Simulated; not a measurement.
# Zr8NO15: results and run times by method

The system is a supercell of composition Zr8NO15. A run at the HSE06 level (24 atoms, 1×1×1 shifted k mesh) took 30 s, on 8 threads of an Arm Neoverse V2, building on an earlier run. Every run below took under a minute.

Cell: 24 atoms, edges of 7.358 Å, angles of 121°, 121° and 88.2°, 11.55 Å³ per atom. Single points with forces, computed with an electronic-structure code. Settings: a 1×1×1 shifted k mesh; spin-polarised; total moment held. Each one ran with 8 threads of an Arm Neoverse V2.
- PBE (plane waves to 550 eV with PAW (an earlier set)): 4.7 s; gap 0.68 eV, largest force 0.023 eV/Å, net moment 1.00 μB
- r²SCAN (plane waves to 500 eV with PAW (an earlier set)): 7.7 s; gap 1.31 eV, largest force 0.227 eV/Å, net moment 1.00 μB
- HSE06 (plane waves to 420 eV with PAW (an earlier set); started from an earlier run; also populations, field gradients and analysis of states): 30 s; gap 2.39 eV, largest force 0.374 eV/Å, net moment 1.00 μB

No ratio to PBE is drawn for r²SCAN or HSE06, since the runs differ in settings.

The HSE06 run was launched with `dft run input.yaml --threads 8 --pin off --max-ram 18841MiB --backend cpu --events-out ev --progress --plain --runs-dir out`.

Each time is the wall time of a single run on a shared host, where other jobs can slow it. The program was a development build of December 2026, and later builds may differ in speed. With spin, its times can include a search for a lower state. Gaps lie between the cell's highest filled and lowest empty level on the k mesh. The 1×1×1 mesh is coarse, and a denser one would cost more. Results belong to these settings; their convergence is not shown here.
